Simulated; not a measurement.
# Hf31ZnO64: results and run times by method

The system is a supercell of composition Hf31ZnO64 with a charge of −2 per cell. A run at the HSE06 level (96 atoms, 1×1×1 shifted k mesh) took 82 s, on one NVIDIA GB300 GPU and 8 threads of an Arm Neoverse V2. Every run below took under five minutes.

Cell: 96 atoms, edges of 10.192, 10.353 and 10.541 Å, angles of 90°, 99.6° and 90°, 11.42 Å³ per atom. Single points with forces, populations and analysis of states, computed with an electronic-structure code. Settings: a 1×1×1 shifted k mesh; no spin polarisation; symmetry off. Each run used one NVIDIA GB300 GPU and 8 threads of an Arm Neoverse V2.

| Method | Basis | Gap (eV) | Largest force (eV/Å) | Wall time |
| --- | --- | --- | --- | --- |
| r²SCAN | PAW, 500 eV | 4.69 | 0.143 | 8.2 s |
| HSE06 | PAW, 420 eV | 5.86 | 0.273 | 82 s |

No cost ratio is given, since the runs differ in settings.

Starting cell: 96 atoms, edges of 10.192, 10.353 and 10.541 Å, angles of 90°, 99.6° and 90°, 11.42 Å³ per atom. Its atoms' positions may differ from those above. Relaxation of the atoms, computed with an electronic-structure code. Further output: populations and analysis of states. Settings: plane waves to 420 eV with PAW; a 1×1×1 shifted k mesh; no spin polarisation; symmetry off. HSE06 took 2.3 min on one NVIDIA GB300 GPU and 8 threads of an Arm Neoverse V2. Result: gap 5.91 eV.

The HSE06 (single point) run was launched with `dft run in.yaml --threads 8 --pin off --max-ram 118750MiB --runs-dir r --events-out ev --progress --plain --backend cuda --devices 0,`.

Times are wall-clock times, each measured once on a shared host, where other jobs can slow it. Other jobs may have used the GPU too. The program was a development build of December 2026, and later builds may differ in speed. Gaps lie between the cell's highest filled and lowest empty level on the k mesh. Results belong to these settings; their convergence is not shown here.
